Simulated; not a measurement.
# How long does CCSD(T) take for C2H2AlS?

C2H2AlS (SMILES C#[C][AlH][S-]) has 6 atoms, and is taken here with a charge of −1 and with spin multiplicity 1. A run at the CCSD(T)/def2-TZVPPD level (207 basis functions) took 20 s, on 2 threads of an Intel Xeon 6975P-C (Granite Rapids).

Neighbour distances include: Al–S 2.08 Å, Al–C 1.97 Å, C–C 1.22 Å, Al–H 1.61 Å. Single points, computed with an electronic-structure code. Settings: def2-TZVPPD (207 functions). Each run used 2 threads of an Intel Xeon 6975P-C (Granite Rapids).
- PBE-D4: 1.4 s; energy −717.72781 hartree
- r²SCAN-D4: 2.5 s; energy −718.03470 hartree
- B3LYP-D4: 1.8 s; energy −718.18959 hartree
- PBE0-D4: 2.0 s; energy −717.78459 hartree, HOMO–LUMO gap 4.43 eV
- ωB97M-V: 5.5 s; energy −718.07021 hartree
- CCSD(T) (12 frozen orbitals): 20 s; energy −717.05777 hartree, correlation energy −0.61924 hartree

On like hardware and at like settings, r²SCAN-D4 took about 1.7 times as long as PBE-D4, ωB97M-V about 3.8 times and CCSD(T) about 14 times.

The CCSD(T) run was launched with `dft run in.yaml --threads 2 --pin off --events-out ev --progress --plain --max-ram 4352MiB`.

Each time is the wall time of a single run on a shared host, where other jobs can slow it. The times of the program are those of a development build of December 2026. Unless noted, its times include a search for a lower state from other starts. The results hold for the settings shown, and need not be converged.
